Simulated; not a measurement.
# The cost of calculations on Mg2Ti

The system is a crystal of composition Mg2Ti. A run at the r²SCAN+rVV10 level (6 atoms, 9×9×4 k mesh) needed 86 s, on 2 threads of an Intel Xeon Platinum 8175M (Skylake). Every run below took under ten minutes.

Starting cell: 6 atoms, space group C2/m, edges of 5.960, 5.960 and 7.336 Å, angles of 102.5°, 102.5° and 28.8°, 20.37 Å³ per atom. Relaxation of cell and atoms, run with an electronic-structure code. Settings: plane waves to 420 eV with PAW; a 14×14×6 k mesh; no spin polarisation. PBE took 7.3 min on 1 thread of an Intel Xeon Platinum 8259CL (Cascade Lake). Result: relaxed volume 20.51 Å³/atom, no gap.

The cell is the same as at the start above. Single point with forces and stress, computed with an electronic-structure code. Settings: plane waves to 420 eV with PAW; a 9×9×4 k mesh; no spin polarisation. RPBE took 9.2 s on 2 threads of an Intel Xeon Platinum 8175M (Skylake). Result: no gap, pressure 2.3 GPa, largest force 0.099 eV/Å.

Another cell: 6 atoms, space group P1, edges of 5.960, 5.960 and 7.336 Å, angles of 102.5°, 102.5° and 28.8°, 20.37 Å³ per atom. Single point with forces and stress, computed with an electronic-structure code. Settings: plane waves to 500 eV with PAW; a 9×9×4 k mesh; no spin polarisation. r²SCAN+rVV10 took 86 s on 2 threads of an Intel Xeon Platinum 8175M (Skylake). Result: no gap, pressure 0.5 GPa, largest force 1.132 eV/Å.

The forces show that the atoms are well away from equilibrium.

The r²SCAN+rVV10 run was launched with `dft run input.yaml --threads 2 --pin off --max-ram 5632MiB --backend cpu --events-out ev --progress --plain --runs-dir out`.

Times are wall-clock times, each measured once on a host shared with other jobs, which makes it rough. The program was a development build of December 2026, and later builds may differ in speed. The results hold for the settings shown, and need not be converged.
